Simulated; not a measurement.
# How long does CCSD(T) take for Li6H7?

Li6H7 has 13 atoms, and is taken here with a charge of −1 and with spin multiplicity 1. A run at the CCSD(T)/def2-TZVPPD level (251 basis functions) needed 7.2 min, on 4 threads of an Arm Neoverse V2, building on an earlier run.

Neighbour distances: Li–Li 2.32 to 3.11 Å, Li–H 1.78 to 1.97 Å. Single points, computed with an electronic-structure code. Settings: no search from other starts. Hardware for each run: 4 threads of an Arm Neoverse V2.

| Method | Basis | Energy (hartree) | Correlation energy (hartree) | HOMO–LUMO gap (eV) | Wall time | Notes |
| --- | --- | --- | --- | --- | --- | --- |
| BLYP-D4 | def2-TZVPD (165 functions) | −49.41225 | – | 3.22 | 1.8 s | started from an earlier run |
| PBE-D4 | def2-TZVPD (165 functions) | −49.27109 | – | 3.21 | 1.5 s | started from an earlier run |
| r²SCAN-D4 | def2-TZVPD (165 functions) | −49.38923 | – | 3.85 | 2.8 s | started from an earlier run |
| HF | 6-31G (68 functions) | −48.78521 | – | 9.24 | 0.25 s |  |
| r²SCAN0-D4 | def2-TZVPD (165 functions) | −49.38763 | – | 4.93 | 3.0 s | started from an earlier run |
| r²SCANh-D4 | def2-TZVPD (165 functions) | −49.38837 | – | 4.30 | 3.0 s | started from an earlier run |
| ωB97X-V | def2-TZVPD (165 functions) | −49.40733 | – | 7.44 | 7.0 s | started from an earlier run |
| PBE-QIDH | def2-TZVPD (165 functions) | −49.30676 | – | – | 2.6 s | no frozen orbitals; started from an earlier run |
| MP2 | def2-TZVPD (165 functions) | −49.20015 | −0.37690 | – | 1.1 s | no frozen orbitals; started from an earlier run |
| RPA@PBE | def2-TZVPD (165 functions) | −49.63560 | −0.84175 | – | 3.6 s | no frozen orbitals; started from an earlier run |
| CCSD(T) | def2-TZVPPD (251 functions) | −49.32477 | −0.49714 | – | 7.2 min | no frozen orbitals; started from an earlier run |

No ratio to PBE-D4/def2-TZVPD is drawn for the higher levels, because of different settings or a start from an earlier run.

The CCSD(T)/def2-TZVPPD run was launched with `dft run in.yaml --threads 4 --pin off --events-out ev --progress --plain --max-ram 3916MiB`.

Each time is the wall time of a single run on a shared host, where other jobs can slow it. The times of the program are those of a development build of December 2026. The results hold for the settings shown, and need not be converged.
